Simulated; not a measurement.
# AlSiNH3F: results and run times by method

AlSiNH3F (SMILES F[Si]1=[NH+][AlH2-]1) has 7 atoms, and is taken here as neutral and with spin multiplicity 1. A run at the r²SCAN-D4/def2-SVP level (79 basis functions) finished in 3.6 s, on 1 thread of an AMD EPYC (Zen 3).

Neighbour distances include: Al–Si 2.49 Å, Si–F 1.64 Å, Si–N 1.71 Å, Al–N 1.84 Å. Single points, computed with an electronic-structure code. Hardware for each run: 1 thread of an AMD EPYC (Zen 3).

| Method | Basis | Energy (hartree) | HOMO–LUMO gap (eV) | Wall time | Notes |
| --- | --- | --- | --- | --- | --- |
| r²SCAN-D4 | def2-SVP (79 functions) | −687.95502 | 4.31 | 3.6 s | no search from other starts |
| HF | STO-3G (31 functions) | −678.14384 | – | 0.39 s |  |

No ratio is drawn from the two times, since the runs differ in settings.

The r²SCAN-D4/def2-SVP run was launched with `dft run input.yaml --threads 1 --pin off --max-ram 2610MiB --events-out events.jsonl --progress --plain --runs-dir runs`.

Each time is the wall time of a single run on a host shared with other jobs, which makes it rough. The times of the program are those of a development build of December 2026. Unless noted, its times include a search for a lower state from other starts. The results hold for the settings shown, and need not be converged.
